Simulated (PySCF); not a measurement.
C2H8NSb at 9 levels of theory: results, times and hardware

C2H8NSb has 12 atoms, and is taken here as neutral and with spin multiplicity 1. A run at the CCSD(T)/def2-TZVP level (191 basis functions) finished in 14 min in PySCF, on 2 threads of an Intel Xeon Platinum 8259CL (Cascade Lake).

Neighbour distances: Sb–N 2.04 Å, C–Sb 2.15 to 2.16 Å, N–H 1.01 Å, C–H 1.09 Å. Single points, run with PySCF 2.14.0. Settings: density fitting; core potential. Each run used 2 threads of an Intel Xeon Platinum 8259CL (Cascade Lake).

Method     Basis                       Energy (hartree)  Correlation energy (hartree)  HOMO–LUMO gap (eV)  Dipole (D)  Wall time  Notes
PBE-D4     def2-TZVPP (255 functions)  −375.91253        –                             4.72                1.14        49 s
SVWN5      def2-TZVPP (255 functions)  −374.50703        –                             4.70                1.20        24 s
r²SCAN-D4  def2-TZVPP (255 functions)  −376.10750        –                             5.28                1.19        52 s
B3LYP-D4   def2-TZVPP (255 functions)  −376.19997        –                             6.15                1.15        23 s
PBE0-D4    def2-TZVPP (255 functions)  −375.94112        –                             6.58                1.20        23 s
ωB97M-V    def2-TZVPP (255 functions)  −375.97681        –                             10.24               1.19        2.1 min
PBE-QIDH   def2-TZVPP (255 functions)  −375.71787        –                             –                   –           30 s       7 frozen orbitals
MP2        def2-TZVPP (255 functions)  −375.09381        −0.93727                      –                   –           6.6 s      7 frozen orbitals
CCSD(T)    def2-TZVP (191 functions)   −375.12858        −0.97604                      –                   –           14 min     7 frozen orbitals

At the same numerical settings on the same kind of machine, ωB97M-V/def2-TZVPP took about 2.5 times as long as PBE-D4/def2-TZVPP, PBE-QIDH/def2-TZVPP about 0.61 times and MP2/def2-TZVPP about 0.14 times. A ratio under one can come from fewer iterations or a quieter host. No ratio to PBE-D4/def2-TZVPP is drawn for CCSD(T)/def2-TZVP, since the runs differ in settings.

The CCSD(T)/def2-TZVP run was launched with:
    python input.py

Each time is the wall time of a single run on a host shared with other jobs, which makes it rough. Results belong to these settings; their convergence is not shown here.
